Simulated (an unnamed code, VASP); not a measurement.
# What PBE and HSE06 cost for GaAlAs2

The system is a crystal of composition GaAlAs2. A run at the HSE06 level (8 atoms, 4×4×4 k mesh) took 3.3 min in the unnamed code, on 4 threads of an Arm Neoverse V2.

Cell: 8 atoms, space group I-42d, edges of 6.950 Å, angles of 131.8°, 131.8° and 70.5°, 22.83 Å³ per atom. Single points with forces, stress and bands on a path, run with the unnamed code. Settings: no spin polarisation. Hardware for each run: 4 threads of an Arm Neoverse V2.

| Method | Basis | k mesh | Gap (eV) | Pressure (GPa) | Largest force (eV/Å) | Wall time |
| --- | --- | --- | --- | --- | --- | --- |
| PBE | PAW, 420 eV | 6×6×6 | 1.24 | 2.3 | 0.061 | 15 s |
| r²SCAN | PAW, 500 eV | 6×6×6 | 1.80 | 0.0 | 0.000 | 17 s |
| HSE06 | PAW, 420 eV | 4×4×4 | 2.08 | 0.4 | 0.026 | 3.3 min |
| PBE0 | PAW, 420 eV | 4×4×4 | 2.72 | 0.2 | 0.017 | 3.1 min |

No ratio to PBE is drawn for r²SCAN, HSE06 or PBE0, since the runs differ in settings.

Starting cell: 8 atoms, space group I-42d, edges of 6.943 Å, angles of 131.8°, 131.8° and 70.5°, 22.76 Å³ per atom. Relaxation of cell and atoms, computed with VASP 6.6.1. Settings: plane waves to 550 eV with PAW (Al, As, Ga_d); a 6×6×6 k mesh; no spin polarisation. r²SCAN+rVV10 result: relaxed volume 22.65 Å³/atom, gap 1.72 eV.

r²SCAN+rVV10 includes a first relaxation with PBE.

The HSE06 run was launched with `dft run input.yaml --threads 4 --pin off --max-ram 6451MiB --backend cpu --events-out ev --progress --plain --runs-dir out`.

Times are wall-clock times, each measured once on a host shared with other jobs, which makes it rough. The unnamed code was a development build of December 2026, and later builds may differ in speed. Gaps are read on the k mesh, which can miss the band edges. Results belong to these settings; their convergence is not shown here.
